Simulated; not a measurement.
# SnSiH3OF: results and run times by method

SnSiH3OF (SMILES F[SiH]1[O][SnH2]1) has 7 atoms, and is taken here as neutral and with spin multiplicity 3, which need not be its ground state. A run at the B2PLYP/def2-mTZVPP level (126 basis functions) finished in 57 s, on 2 threads of an Arm Neoverse V2. Every run below took under a minute.

Neighbour distances include: Sn–Si 2.46 Å, Sn–O 2.16 Å, Si–F 1.59 Å, Si–O 1.60 Å. Single point with forces, run with an electronic-structure code. Settings: def2-TZVPD (206 functions); unrestricted; core potential. HSE06-D3(BJ)-ATM took 12 s on 2 threads of an Arm Neoverse V2. Result: energy −680.41429 hartree, dipole 1.35 D.

Another geometry was used too. Neighbour distances include: Sn–Si 2.58 Å, Sn–O 2.27 Å, Si–F 1.67 Å, Si–O 1.68 Å. The geometry need not be a minimum. Single point with forces, run with an electronic-structure code. Settings: def2-mTZVPP (126 functions); unrestricted; core potential. B2PLYP (11 frozen orbitals) took 57 s on 2 threads of an Arm Neoverse V2. Result: energy −680.18891 hartree.

The B2PLYP/def2-mTZVPP run was launched with `dft run in.yaml --threads 2 --pin off --events-out ev --progress --plain --max-ram 4352MiB`.

Each time is the wall time of a single run on a shared host, where other jobs can slow it. The times of the program are those of a development build of December 2026. Unless noted, its times include a search for a lower state from other starts. Results belong to these settings; their convergence is not shown here.
